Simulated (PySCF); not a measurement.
# The cost of calculations on C3H5BrS

C3H5BrS (SMILES C=C(Br)SC) has 10 atoms, and is taken here as neutral and with spin multiplicity 1. A TDDFT calculation at the PBE0/def2-SVPD level (168 basis functions) finished in 15 s in PySCF, on 1 thread of an Intel Xeon Platinum 8488C (Sapphire Rapids).

Neighbour distances: C–Br 1.91 Å, C–S 1.75 to 1.81 Å, C–C 1.32 Å, C–H 1.07 to 1.09 Å. TDDFT calculations with polarisability, run with PySCF 2.14.0 (with in-house routines). Settings: density fitting.

| Method | Basis | Lowest singlet excitation (eV) | HOMO–LUMO gap (eV) | Wall time | Hardware | Notes |
| --- | --- | --- | --- | --- | --- | --- |
| B97-2 | aug-pcSseg-1 (206 functions) | 4.74 | 5.90 | 16 s | 1 thread, Arm Neoverse V2 | 1 singlet and 5 triplets |
| PBE0 | def2-SVPD (168 functions) | 4.88 | 6.25 | 15 s | 1 thread, Intel Xeon Platinum 8488C (Sapphire Rapids) | 6 singlets and 2 triplets |

No cost ratio is given, since the runs differ in hardware and settings.

Times are wall-clock times, each measured once on a host shared with other jobs, which makes it rough. Results belong to these settings; their convergence is not shown here.
